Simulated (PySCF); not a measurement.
# The cost of calculations on C12H15N3O

C12H15N3O (SMILES Cc1nc(-n2c(C)ccc2C)nc(C)c1O) has 31 atoms, and is taken here as neutral and with spin multiplicity 1. An NMR calculation at the B3LYP/pcSseg-1 level (347 basis functions) took 2.4 min in PySCF, on 1 thread of an Intel Xeon Platinum 8375C (Ice Lake). Every run below took under five minutes.

Neighbour distances include: C–O 1.36 Å, C–N 1.32 to 1.39 Å, C–C 1.36 to 1.50 Å, O–H 0.96 Å. NMR calculations, run with PySCF 2.14.0 (with in-house routines). Settings: pcSseg-1 (347 functions); density fitting. Each one ran with 1 thread of an Intel Xeon Platinum 8375C (Ice Lake).

| Method | Mean C shielding (ppm) | Mean H shielding (ppm) | HOMO–LUMO gap (eV) | Wall time | Notes |
| --- | --- | --- | --- | --- | --- |
| PBE | 83.6 | 28.36 | 2.62 | 3.5 min |  |
| B3LYP | 80.4 | 28.53 | 4.12 | 2.4 min |  |
| PBE0 | 86.2 | 28.39 | 4.50 | 3.2 min | also fields on a grid |

At the same numerical settings on the same kind of machine, B3LYP took about 0.69 times as long as PBE. A ratio under one can come from fewer iterations or a quieter host. No ratio to PBE is drawn for PBE0, since the runs differ in settings.

Times are wall-clock times, each measured once on a host shared with other jobs, which makes it rough. Results belong to these settings; their convergence is not shown here.
